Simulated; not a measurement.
# C2H6F2Ge: results and run times by method

C2H6F2Ge has 11 atoms, and is taken here as neutral and with spin multiplicity 3, which need not be its ground state. A run at the PBE0-D4/def2-TZVP level (208 basis functions) took 10 s, on 4 threads of an Intel Xeon at 2.7 GHz.

Neighbour distances: Ge–F 1.74 Å, Ge–C 1.93 Å, C–H 1.10 Å. Single points, run with an electronic-structure code. Settings: def2-TZVP (208 functions); unrestricted; no search from other starts. Each one ran with 4 threads of an Intel Xeon at 2.7 GHz.

| Method | Energy (hartree) | Wall time | Notes |
| --- | --- | --- | --- |
| PBE-D4 | −2355.86582 | 4.9 s | started from an earlier run |
| r²SCAN-D4 | −2356.32672 | 11 s | started from an earlier run |
| PBE0-D4 | −2355.90943 | 10 s |  |

No ratio to PBE-D4 is drawn for r²SCAN-D4 or PBE0-D4, because of different settings or a start from an earlier run.

The PBE0-D4 run was launched with `dft run in.yaml --threads 4 --pin off --events-out ev --progress --plain --max-ram 4787MiB`.

Times are wall-clock times, each measured once on a shared host, where other jobs can slow it. The times of the program are those of a development build of December 2026. Results belong to these settings; their convergence is not shown here.
